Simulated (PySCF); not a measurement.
# Timings for C4H11NSSi: BP86 and LC-ωPBE

C4H11NSSi (SMILES CSC1CC1[SiH2]N) has 18 atoms, and is taken here as neutral and with spin multiplicity 1. An NMR calculation at the LC-ωPBE/pcSseg-1 level (188 basis functions) finished in 46 s in PySCF, on 1 thread of an Arm Neoverse V1. Every run below took under a minute.

Neighbour distances include: C–S 1.80 to 1.82 Å, Si–N 1.72 Å, Si–C 1.88 Å, C–C 1.49 to 1.50 Å. NMR calculations, computed with PySCF 2.14.0 (with in-house routines). Settings: pcSseg-1 (188 functions); density fitting. Hardware for each run: 1 thread of an Arm Neoverse V1.
- BP86: 37 s; mean C shielding 163.1 ppm, mean H shielding 29.88 ppm, HOMO–LUMO gap 4.83 eV
- LC-ωPBE: 46 s; mean C shielding 175.5 ppm, mean H shielding 30.11 ppm, HOMO–LUMO gap 11.87 eV

On like hardware and at like settings, LC-ωPBE took about 1.3 times as long as BP86.

Times are wall-clock times, each measured once on a shared host, where other jobs can slow it. The results hold for the settings shown, and need not be converged.
